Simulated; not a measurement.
# The cost of calculations on GeH4S2

GeH4S2 has 7 atoms, and is taken here with a charge of +1 and with spin multiplicity 2. A run at the CCSD(T)/def2-TZVPP level (188 basis functions) finished in 2.7 min, on 4 threads of an Arm Neoverse V2. Every run below took under five minutes.

Neighbour distances: Ge–S 2.22 Å, Ge–H 1.53 to 1.54 Å, S–H 1.34 Å. Single points, computed with an electronic-structure code. Settings: unrestricted. Each run used 4 threads of an Arm Neoverse V2.

| Method | Basis | Energy (hartree) | Correlation energy (hartree) | Wall time | Notes |
| --- | --- | --- | --- | --- | --- |
| PBE-D4 | def2-TZVPP (188 functions) | −2874.87468 | – | 5.5 s |  |
| r²SCAN-D4 | def2-TZVPP (188 functions) | −2875.46559 | – | 12 s |  |
| HF | def2-SVP (88 functions) | −2871.96729 | – | 2.6 s | also forces |
| B3LYP-D4 | def2-TZVPP (188 functions) | −2875.61781 | – | 8.0 s |  |
| PBE0-D4 | def2-TZVPP (188 functions) | −2874.98628 | – | 5.5 s |  |
| ωB97M-V | def2-TZVPP (188 functions) | −2875.34038 | – | 38 s |  |
| B2PLYP | def2-TZVPP (188 functions) | −2874.89391 | – | 12 s | 19 frozen orbitals |
| MP2 | def2-QZVPP (349 functions) | −2873.44832 | −0.86817 | 35 s | 19 frozen orbitals |
| CCSD(T) | def2-TZVPP (188 functions) | −2873.16872 | −0.65380 | 2.7 min | 19 frozen orbitals |

No ratio to PBE-D4/def2-TZVPP is drawn for the higher levels, because of different settings or searches for a lower state.

The CCSD(T)/def2-TZVPP run was launched with `dft run in.yaml --threads 4 --pin off --events-out ev --progress --plain --max-ram 10444MiB`.

Times are wall-clock times, each measured once on a shared host, where other jobs can slow it. The program was a development build of December 2026, and later builds may differ in speed. Unless noted, its times include a search for a lower state from other starts. Results belong to these settings; their convergence is not shown here.
